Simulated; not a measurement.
# C6H6FN: results and run times by method

C6H6FN (SMILES Cc1cc(F)ccn1) has 14 atoms, and is taken here as neutral and with spin multiplicity 1. A run at the CCSD(T)/def2-SVP level (142 basis functions) finished in 43 s, on 2 threads of an Intel Xeon at 2.7 GHz. Every run below took under a minute.

Neighbour distances: C–F 1.34 Å, C–N 1.34 Å, C–C 1.39 to 1.51 Å, C–H 1.09 to 1.10 Å. Single points, run with an electronic-structure code. Hardware for each run: 2 threads of an Intel Xeon at 2.7 GHz.

| Method | Basis | Energy (hartree) | Correlation energy (hartree) | Wall time | Notes |
| --- | --- | --- | --- | --- | --- |
| MP2 | def2-TZVPP (332 functions) | −386.12832 | −1.39396 | 16 s | 8 frozen orbitals |
| CCSD(T) | def2-SVP (142 functions) | −385.50891 | −1.21466 | 43 s | 8 frozen orbitals |

No cost ratio is given, since the runs differ in settings.

Another geometry was used too. Neighbour distances: C–F 1.35 Å, C–N 1.32 to 1.33 Å, C–C 1.38 to 1.49 Å, C–H 1.08 to 1.09 Å. Single point, computed with an electronic-structure code. Settings: def2-SVP (142 functions); no search from other starts. r²SCAN-D4 took 2.2 s on 2 threads of an Intel Xeon at 2.7 GHz. Result: energy −386.34709 hartree, HOMO–LUMO gap 4.75 eV.

The CCSD(T)/def2-SVP run was launched with `dft run input.yaml --threads 2 --pin off --max-ram 5220MiB --events-out events.jsonl --progress --plain --runs-dir runs`.

Each time is the wall time of a single run on a shared host, where other jobs can slow it. The times of the program are those of a development build of December 2026. Unless noted, its times include a search for a lower state from other starts. The results hold for the settings shown, and need not be converged.
